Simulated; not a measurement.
# What PBE and CCSD(T) cost for AlNH4O2

AlNH4O2 has 8 atoms, and is taken here with a charge of −1 and with spin multiplicity 2. A run at the CCSD(T)/def2-SVP level (80 basis functions) needed 17 s, on 1 thread of an Arm Neoverse V1. Every run below took under a minute.

Neighbour distances: Al–O 1.79 Å, Al–N 1.86 Å, O–H 0.97 Å, N–H 1.02 Å. Single points, run with an electronic-structure code. Settings: def2-SVP (80 functions); unrestricted. Each one ran with 1 thread of an Arm Neoverse V1.

| Method | Energy (hartree) | Correlation energy (hartree) | Wall time | Notes |
| --- | --- | --- | --- | --- |
| PBE | −449.54887 | – | 3.3 s |  |
| SVWN5 | −447.32871 | – | 1.3 s |  |
| r²SCAN | −449.78696 | – | 7.2 s |  |
| HF | −448.28653 | – | 1.1 s |  |
| B3LYP | −449.93604 | – | 3.9 s |  |
| PBE0-D4 | −449.58070 | – | 3.9 s |  |
| ωB97M-V | −449.82250 | – | 18 s |  |
| B2PLYP | −449.60475 | – | 4.2 s | 8 frozen orbitals |
| MP2 | −448.90379 | −0.61727 | 1.1 s | 8 frozen orbitals |
| RPA@PBE | −449.19678 | −0.95193 | 5.4 s | 8 frozen orbitals |
| CCSD(T) | −448.94165 | −0.65512 | 17 s | 8 frozen orbitals |

No ratio to PBE is drawn for the higher levels, because of different settings or searches for a lower state. MP2 gives 94 % of the correlation energy of CCSD(T).

The CCSD(T) run was launched with `dft run input.yaml --threads 1 --pin off --max-ram 3480MiB --events-out events.jsonl --progress --plain --runs-dir runs`.

Times are wall-clock times, each measured once on a shared host, where other jobs can slow it. The times of the program are those of a development build of December 2026. Unless noted, its times include a search for a lower state from other starts. Results belong to these settings; their convergence is not shown here.
